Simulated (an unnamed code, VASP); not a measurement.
# K2NiO2: results and run times by method

The system is a crystal of composition K2NiO2.

Starting cell: 5 atoms, space group I4/mmm, edges of 7.001 Å, angles of 147.2°, 147.2° and 47.1°, 20.06 Å³ per atom. Relaxations of cell and atoms, run with the unnamed code. Further output: populations. Settings: a 10×10×10 k mesh; spin-polarised.

| Method | Basis | Relaxed volume (Å³/atom) | Gap (eV) | Net moment (μB) | Wall time | Hardware | Notes |
| --- | --- | --- | --- | --- | --- | --- | --- |
| PBE | PAW, 420 eV | 20.65 | 0.89 | 2.00 | 1.9 min | 1 thread, AMD EPYC 9R45 (Zen 5) | also fields on a grid |
| PBEsol | PAW, 420 eV | 19.36 | 0.70 | 2.00 | 8.7 min | 1 thread, Arm Neoverse V1 | also fields on a grid |
| r²SCAN | PAW, 500 eV | 19.64 | 1.59 | 2.00 | 7.2 min | 1 thread, Intel Xeon Platinum 8488C (Sapphire Rapids) |  |

No ratio to PBE is drawn for r²SCAN, since the runs differ in hardware and settings.

Another cell: 5 atoms, space group I4/mmm, edges of 3.940, 3.940 and 6.978 Å, angles of 73.6°, 73.6° and 90°, 19.86 Å³ per atom. Single point with forces, stress and populations, computed with VASP 6.6.1. Settings: plane waves to 520 eV with PAW (K_sv, Ni, O); a 3×3×3 k mesh; spin-polarised; HSE06. Result: gap 3.98 eV, pressure 0.9 GPa, largest force 0.206 eV/Å, net moment 2.00 μB.

HSE06 includes a first step with PBE.

Each step of the HSE06 run was launched with `mpirun -np 4 vasp_std > vasp.out`.

Each time is the wall time of a single run on a shared host, where other jobs can slow it. The times of the unnamed code are those of a development build of December 2026. With spin, its times can include a search for a lower state. Gaps are read on the k mesh, which can miss the band edges. Some runs may not have reached the lowest state. Results belong to these settings; their convergence is not shown here.
